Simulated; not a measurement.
# Timings for AlP: PBE and r²SCAN

The system is a wire of composition AlP. A relaxation of the atoms and part of the cell at the r²SCAN level (2 atoms, 1×1×17 k mesh) needed 2.5 min, on 2 threads of an Intel Xeon Platinum 8259CL (Cascade Lake). Every run below took under five minutes.

Starting cell: 2 atoms, edges of 10.000, 9.300 and 3.843 Å, angles of 90°. Relaxation of the atoms and part of the cell, run with an electronic-structure code. Further output: populations and fields on a grid. Settings: plane waves to 500 eV with PAW; a 1×1×17 k mesh; spin-polarised. r²SCAN took 2.5 min on 2 threads of an Intel Xeon Platinum 8259CL (Cascade Lake). Result: gap 1.12 eV.

Another structure of this composition, at the start: 2 atoms, edges of 9.000, 9.300 and 4.292 Å, angles of 90°. Relaxation of the atoms and part of the cell, run with an electronic-structure code. Further output: populations and fields on a grid. Settings: plane waves to 420 eV with PAW; a 1×1×15 k mesh; spin-polarised. PBE took 32 s on 2 threads of an Arm Neoverse V2. Result: gap 0.92 eV.

The r²SCAN run was launched with `dft run input.yaml --threads 2 --pin off --max-ram 5120MiB --backend cpu --events-out ev --progress --plain --runs-dir out`.

Each time is the wall time of a single run on a host shared with other jobs, which makes it rough. The times of the program are those of a development build of December 2026. With spin, its times can include a search for a lower state. Gaps lie between the cell's highest filled and lowest empty level on the k mesh. Some runs may not have reached the lowest state. The results hold for the settings shown, and need not be converged.
